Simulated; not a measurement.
The cost of calculations on W18SeS35

The system is a supercell of composition W18SeS35 with a charge of −1 per cell. A run at the HSE06 level (54 atoms, 1×1×1 shifted k mesh) needed 9.0 min, on 8 threads of an Arm Neoverse V2, building on an earlier run.

Cell: 54 atoms, edges of 9.381, 9.381 and 12.165 Å, angles of 90°, 90° and 120°, 17.17 Å³ per atom. Single points with forces, run with an electronic-structure code. Settings: a 1×1×1 shifted k mesh; spin-polarised; total moment held. Hardware for each run: 8 threads of an Arm Neoverse V2.

Method  Basis                         Gap (eV)  Largest force (eV/Å)  Net moment (μB)  Wall time  Notes
LDA     PAW (an earlier set), 420 eV  0.01      0.459                 1.00             26 s
PBE     PAW (an earlier set), 550 eV  0.02      0.033                 1.00             28 s
r²SCAN  PAW (an earlier set), 500 eV  0.03      0.396                 1.00             63 s
HSE06   PAW (an earlier set), 420 eV  –         0.594                 –                9.0 min    started from an earlier run; also populations, field gradients and analysis of states

No ratio to PBE is drawn for r²SCAN or HSE06, since the runs differ in settings. At one k point in this cell, the results of HSE06 may be off.

The HSE06 run was launched with:
    dft run input.yaml --threads 8 --pin off --max-ram 18841MiB --backend cpu --events-out ev --progress --plain --runs-dir out

Times are wall-clock times, each measured once on a shared host, where other jobs can slow it. The program was a development build of December 2026, and later builds may differ in speed. With spin, its times can include a search for a lower state. Gaps lie between the cell's highest filled and lowest empty level on the k mesh. The 1×1×1 mesh is coarse, and a denser one would cost more. The results hold for the settings shown, and need not be converged.
